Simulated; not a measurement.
What PBEsol and HSE06 cost for In32SiO47

The system is a supercell of composition In32SiO47. A run at the HSE06 level (80 atoms, 1×1×1 shifted k mesh) needed 42 s, on one NVIDIA GB300 GPU and 8 threads of an Arm Neoverse V2. Every run below took under a minute.

Cell: 80 atoms, edges of 10.161 Å, angles of 90°, 13.12 Å³ per atom. Single point with forces, populations and analysis of states, run with an electronic-structure code. Settings: plane waves to 420 eV with PAW; a 1×1×1 shifted k mesh; no spin polarisation; symmetry off. HSE06 took 42 s on one NVIDIA GB300 GPU and 8 threads of an Arm Neoverse V2. Result: gap 1.23 eV, largest force 0.288 eV/Å.

Starting cell: 80 atoms, edges of 10.161 Å, angles of 90°, 13.12 Å³ per atom. Its atoms' positions may differ from those above. Relaxation of the atoms, computed with an electronic-structure code. Further output: populations. Settings: plane waves to 420 eV with PAW; a 1×1×1 shifted k mesh; no spin polarisation; symmetry off. PBEsol took 17 s on one NVIDIA GB300 GPU and 8 threads of an Arm Neoverse V2. Result: gap 0.35 eV.

The HSE06 run was launched with:
    dft run in.yaml --threads 8 --pin off --max-ram 118750MiB --runs-dir r --events-out ev --progress --plain --backend cuda --devices 0,

Each time is the wall time of a single run on a host shared with other jobs, which makes it rough. Other jobs may have used the GPU too. The program was a development build of December 2026, and later builds may differ in speed. Gaps lie between the cell's highest filled and lowest empty level on the k mesh. The results hold for the settings shown, and need not be converged.
